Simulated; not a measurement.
# What r²SCAN and CCSD(T) cost for C2H7Ge

C2H7Ge (SMILES C[CH2][GeH2]) has 10 atoms, and is taken here as neutral and with spin multiplicity 2. A run at the CCSD(T)/def2-SVP level (95 basis functions) finished in 32 s, on 2 threads of an Intel Xeon at 2.5 GHz (Skylake/Cascade Lake). Every run below took under a minute.

Neighbour distances: Ge–C 1.97 Å, C–C 1.53 Å, Ge–H 1.55 Å, C–H 1.10 Å. Single points, run with an electronic-structure code. Settings: unrestricted. Each one ran with 2 threads of an Intel Xeon at 2.5 GHz (Skylake/Cascade Lake).

| Method | Basis | Energy (hartree) | Correlation energy (hartree) | Dipole (D) | Wall time | Notes |
| --- | --- | --- | --- | --- | --- | --- |
| PBE0 | def2-TZVPD (191 functions) | −2157.04404 | – | 1.01 | 14 s | also forces |
| MP2 | def2-TZVPP (208 functions) | −2155.77172 | −0.60124 | – | 12 s | 11 frozen orbitals |
| CCSD(T) | def2-SVP (95 functions) | −2155.38612 | −0.56603 | – | 32 s | 11 frozen orbitals |

No ratio to PBE0/def2-TZVPD is drawn for MP2/def2-TZVPP or CCSD(T)/def2-SVP, since the runs differ in settings.

Another geometry was used too. Neighbour distances: Ge–C 2.03 Å, C–C 1.51 Å, Ge–H 1.56 to 1.57 Å, C–H 1.09 Å. Single point, run with an electronic-structure code. Settings: def2-SVP (95 functions); unrestricted; no search from other starts. r²SCAN-D4 took 3.9 s on 2 threads of an Intel Xeon at 2.5 GHz (Skylake/Cascade Lake). Result: energy −2156.99628 hartree.

The CCSD(T)/def2-SVP run was launched with `dft run input.yaml --threads 2 --pin off --max-ram 4350MiB --events-out events.jsonl --progress --plain --runs-dir runs`.

Times are wall-clock times, each measured once on a host shared with other jobs, which makes it rough. The program was a development build of December 2026, and later builds may differ in speed. Unless noted, its times include a search for a lower state from other starts. The results hold for the settings shown, and need not be converged.
